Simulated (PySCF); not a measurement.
# C4H6O2S at 2 levels of theory: results, times and hardware

C4H6O2S (SMILES C#CCS(C)(=O)=O) has 13 atoms, and is taken here as neutral and with spin multiplicity 1. An NMR calculation at the PBE0/pcSseg-1 level (156 basis functions) took 30 s in PySCF, on 1 thread of an Arm Neoverse N1.

Neighbour distances: S–O 1.43 to 1.44 Å, C–S 1.81 to 1.84 Å, C–C 1.20 to 1.43 Å, C–H 1.05 to 1.09 Å. NMR calculations, run with PySCF 2.14.0 (with in-house routines). Settings: density fitting. Each run used 1 thread of an Arm Neoverse N1.

| Method | Basis | Mean C shielding (ppm) | Mean H shielding (ppm) | HOMO–LUMO gap (eV) | Wall time | Notes |
| --- | --- | --- | --- | --- | --- | --- |
| PW91 | 6-311G** (170 functions) | 121.9 | 29.24 | 5.72 | 35 s | also field gradients |
| PBE0 | pcSseg-1 (156 functions) | 122.0 | 28.75 | 7.95 | 30 s |  |

No ratio is drawn from the two times, since the runs differ in settings.

Each time is the wall time of a single run on a shared host, where other jobs can slow it. Results belong to these settings; their convergence is not shown here.
